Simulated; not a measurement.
# Timings for C2H5F3NNb: PBE, CCSD(T) and more

C2H5F3NNb has 12 atoms, and is taken here as neutral and with spin multiplicity 1. A run at the CCSD(T)/def2-SVP level (140 basis functions) needed 43 s, on 4 threads of an Arm Neoverse V2, building on an earlier run.

Neighbour distances include: Nb–F 1.89 Å, Nb–N 1.75 Å, C–N 1.43 Å, C–C 1.53 Å. Single points, computed with an electronic-structure code. Each one ran with 4 threads of an Arm Neoverse V2.

| Method | Basis | Energy (hartree) | Correlation energy (hartree) | HOMO–LUMO gap (eV) | Dipole (D) | Wall time | Notes |
| --- | --- | --- | --- | --- | --- | --- | --- |
| PBE-D4 | def2-TZVP (256 functions) | −490.50997 | – | 4.26 | – | 2.2 s | no search from other starts; core potential; started from an earlier run |
| r²SCAN-D4 | def2-TZVP (256 functions) | −490.76039 | – | 4.62 | 1.98 | 4.9 s | no search from other starts; core potential; started from an earlier run; also forces |
| HF | STO-3G (62 functions) | −4141.83884 | – | 14.02 | – | 0.35 s | no search from other starts |
| HSE06 | def2-TZVP (256 functions) | −490.43430 | – | – | 2.08 | 4.1 s | core potential; also forces |
| PBE0-D4 | def2-TZVP (256 functions) | −490.46232 | – | 6.45 | – | 4.0 s | no search from other starts; core potential; started from an earlier run |
| ωB97M-V | def2-TZVP (256 functions) | −490.68437 | – | 10.87 | – | 11 s | no search from other starts; core potential; started from an earlier run |
| B2PLYP | def2-TZVP (256 functions) | −490.54691 | – | – | – | 6.5 s | 6 frozen orbitals; no search from other starts; core potential; started from an earlier run |
| MP2 | def2-TZVP (256 functions) | −489.89678 | −1.72073 | – | – | 4.7 s | 6 frozen orbitals; no search from other starts; core potential; started from an earlier run |
| RPA@PBE | def2-TZVP (256 functions) | −490.61687 | −2.55521 | – | – | 7.5 s | 6 frozen orbitals; no search from other starts; core potential; started from an earlier run |
| CCSD(T) | def2-SVP (140 functions) | −489.04509 | −1.40683 | – | – | 43 s | 6 frozen orbitals; no search from other starts; core potential; started from an earlier run |

No ratio to PBE-D4/def2-TZVP is drawn for the higher levels, because of different settings or a start from an earlier run.

The CCSD(T)/def2-SVP run was launched with `dft run in.yaml --threads 4 --pin off --events-out ev --progress --plain --max-ram 8704MiB`.

Each time is the wall time of a single run on a shared host, where other jobs can slow it. The times of the program are those of a development build of December 2026. Unless noted, its times include a search for a lower state from other starts. The results hold for the settings shown, and need not be converged.
